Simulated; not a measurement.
The cost of calculations on CH5MgSi

CH5MgSi has 8 atoms, and is taken here with a charge of −1 and with spin multiplicity 1. A run at the CCSD(T)/def2-TZVPPD level (205 basis functions) finished in 73 s, on 2 threads of an Arm Neoverse V2.

Neighbour distances include: Si–C 1.70 Å, Mg–C 2.16 Å, Si–H 1.49 to 1.51 Å, Mg–H 1.80 Å. Single points, computed with an electronic-structure code. Settings: def2-TZVPPD (205 functions). Hardware for each run: 2 threads of an Arm Neoverse V2.

Method     Energy (hartree)  Correlation energy (hartree)  HOMO–LUMO gap (eV)  Wall time  Notes
PBE-D4     −530.32346        –                             –                   2.1 s
r²SCAN-D4  −530.57538        –                             –                   4.9 s
B3LYP-D4   −530.72155        –                             –                   3.2 s
PBE0-D4    −530.37359        –                             4.48                2.9 s
ωB97M-V    −530.58699        –                             –                   11 s
CCSD(T)    −529.86049        −0.59657                      –                   73 s       7 frozen orbitals

On like hardware and at like settings, r²SCAN-D4 took about 2.3 times as long as PBE-D4, ωB97M-V about 4.9 times and CCSD(T) about 34 times.

The CCSD(T) run was launched with:
    dft run in.yaml --threads 2 --pin off --events-out ev --progress --plain --max-ram 4352MiB

Times are wall-clock times, each measured once on a shared host, where other jobs can slow it. The times of the program are those of a development build of December 2026. Unless noted, its times include a search for a lower state from other starts. Results belong to these settings; their convergence is not shown here.
